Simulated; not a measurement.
AlSiNH3: results and run times by method

AlSiNH3 (SMILES [Al][NH+]=[SiH2]) has 6 atoms, and is taken here with a charge of +1 and with spin multiplicity 1. A run at the CCSD(T)/def2-TZVPP level (157 basis functions) needed 52 s, on 1 thread of an AMD EPYC (Zen 3). Every run below took under a minute.

Neighbour distances: Si–N 1.65 Å, Al–N 2.00 Å, Si–H 1.48 Å, N–H 1.03 Å. Single points, run with an electronic-structure code. Each one ran with 1 thread of an AMD EPYC (Zen 3).

Method   Basis                       Energy (hartree)  Correlation energy (hartree)  HOMO–LUMO gap (eV)  Wall time  Notes
PBE0     def2-TZVPD (150 functions)  −587.95932        –                             3.86                14 s       also forces
CCSD(T)  def2-TZVPP (157 functions)  −587.27790        −0.40949                      –                   52 s       11 frozen orbitals

No ratio is drawn from the two times, since the runs differ in settings.

Another geometry was used too. Neighbour distances: Si–N 1.68 Å, Al–N 1.91 Å, Si–H 1.45 Å, N–H 1.03 Å. Single point, run with an electronic-structure code. Settings: def2-SVP (65 functions); no search from other starts. r²SCAN-D4 took 3.9 s on 1 thread of an AMD EPYC (Zen 3). Result: energy −587.91542 hartree, HOMO–LUMO gap 1.85 eV.

The CCSD(T)/def2-TZVPP run was launched with:
    dft run input.yaml --threads 1 --pin off --max-ram 2610MiB --events-out events.jsonl --progress --plain --runs-dir runs

Each time is the wall time of a single run on a host shared with other jobs, which makes it rough. The times of the program are those of a development build of December 2026. Unless noted, its times include a search for a lower state from other starts. The results hold for the settings shown, and need not be converged.
